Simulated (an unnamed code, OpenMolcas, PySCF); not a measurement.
# How long does PBE0 take for C3H7Cl?

C3H7Cl (SMILES CC(C)Cl) has 11 atoms, and is taken here as neutral and with spin multiplicity 1.

Neighbour distances: C–Cl 1.80 Å, C–C 1.51 Å, C–H 1.09 Å. Single points, run with the unnamed code. Settings: def2-SVP (95 functions). Each run used 1 thread of an Arm Neoverse V2.

| Method | Energy (hartree) | Correlation energy (hartree) | HOMO–LUMO gap (eV) | Wall time | Notes |
| --- | --- | --- | --- | --- | --- |
| BLYP | −578.41542 | – | 6.85 | 6.6 s |  |
| PBE | −578.14457 | – | 6.90 | 7.2 s |  |
| r²SCAN | −578.40149 | – | 7.55 | 13 s |  |
| HF | −576.95646 | – | 16.05 | 3.0 s |  |
| B3LYP | −578.52528 | – | 8.88 | 8.4 s |  |
| PBE0 | −578.21203 | – | 9.46 | 8.1 s |  |
| ωB97M-V | −578.40741 | – | 13.66 | 71 s |  |
| B2PLYP | −578.21279 | – | – | 12 s | 8 frozen orbitals |
| MP2 | −577.52804 | −0.57158 | – | 3.6 s | 8 frozen orbitals |
| RPA@PBE0 | −577.80946 | −0.86796 | – | 15 s | 8 frozen orbitals |
| CCSD(T) | −577.59918 | −0.64272 | – | 26 s | 8 frozen orbitals |

At the same numerical settings on the same kind of machine, ωB97M-V took about 9.8 times as long as PBE, B2PLYP about 1.7 times and RPA@PBE0 about 2.0 times. No ratio to PBE is drawn for MP2 or CCSD(T), since the runs differ in settings. MP2 gives 89 % of the correlation energy of CCSD(T).

The geometry is the same as above. Single points, run with OpenMolcas 26.06. Settings: def2-SVP (95 functions). Hardware for each run: 1 thread of an Arm Neoverse V1.

| Method | Energy (hartree) | Correlation energy (hartree) | HOMO–LUMO gap (eV) | Dipole (D) | Notes |
| --- | --- | --- | --- | --- | --- |
| PBE | −578.14457 | – | 6.89 | 1.89 | also forces |
| r²SCAN | −578.40148 | – | 7.55 | 2.09 | also forces |
| HF | −576.95646 | – | 16.05 | 2.27 | also forces |
| PBE0 | −578.21203 | – | 9.46 | 2.03 | also forces |
| B2PLYP | −578.21279 | – | – | – | 8 frozen orbitals |
| MP2 | −577.52804 | −0.57158 | – | – | 8 frozen orbitals |
| CCSD(T) | −577.59918 | −0.64272 | – | – | 8 frozen orbitals |

On like hardware and at like settings, PBE0 took about as long as PBE. No ratio to PBE is drawn for the other higher levels, because of different settings or possibly different loads on the hosts. MP2 gives 89 % of the correlation energy of CCSD(T).

Another geometry was used too. Neighbour distances: C–Cl 1.81 Å, C–C 1.51 Å, C–H 1.10 Å. NMR calculations, computed with PySCF 2.14.0 (with in-house routines). Settings: pcSseg-2 (249 functions); density fitting. Each run used 1 thread of an Arm Neoverse V2.

| Method | Mean C shielding (ppm) | Mean H shielding (ppm) | HOMO–LUMO gap (eV) |
| --- | --- | --- | --- |
| PBE | 138.0 | 29.36 | 6.53 |
| PBE0 | 144.3 | 29.47 | 8.78 |

The CCSD(T)/def2-SVP (OpenMolcas) run was launched with `pymolcas job.inp > job.log`.

Each time is the wall time of a single run on a host shared with other jobs, which makes it rough. The unnamed code was a development build of December 2026, and later builds may differ in speed. Unless noted, its times include a search for a lower state from other starts. Results belong to these settings; their convergence is not shown here.
